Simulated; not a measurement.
Timings for LiBr: PBE, r²SCAN and more

The system is a crystal of composition LiBr. A run at the r²SCAN level (8 atoms, 4×6×4 k mesh) finished in 32 s, on 1 thread of an Arm Neoverse V1, building on an earlier run. Every run below took under five minutes.

Cell: 8 atoms, space group Fm-3m, edges of 7.795, 3.897 and 5.512 Å, angles of 90°, 20.93 Å³ per atom. Single points, run with an electronic-structure code. Settings: a 4×6×4 k mesh; no spin polarisation. Each run used 1 thread of an Arm Neoverse V1.

Method  Basis        Gap (eV)  Pressure (GPa)  Wall time  Notes
LDA     PAW, 420 eV  4.61      −2.9            1.7 min    also forces, stress, bands on a path, DOS, Bader charges, populations and fields on a grid
PBE     PAW, 420 eV  4.91      0.0             1.7 min    also forces, stress, bands on a path, DOS, Bader charges, populations and fields on a grid
r²SCAN  PAW, 500 eV  5.79      –               32 s       started from an earlier run; also analysis of states

No ratio to PBE is drawn for r²SCAN, since the runs differ in settings.

The r²SCAN run was launched with:
    dft run input.yaml --threads 1 --pin off --max-ram 2560MiB --backend cpu --events-out ev --progress --plain --runs-dir out

Times are wall-clock times, each measured once on a host shared with other jobs, which makes it rough. The times of the program are those of a development build of December 2026. Gaps are read on the k mesh, which can miss the band edges. The results hold for the settings shown, and need not be converged.
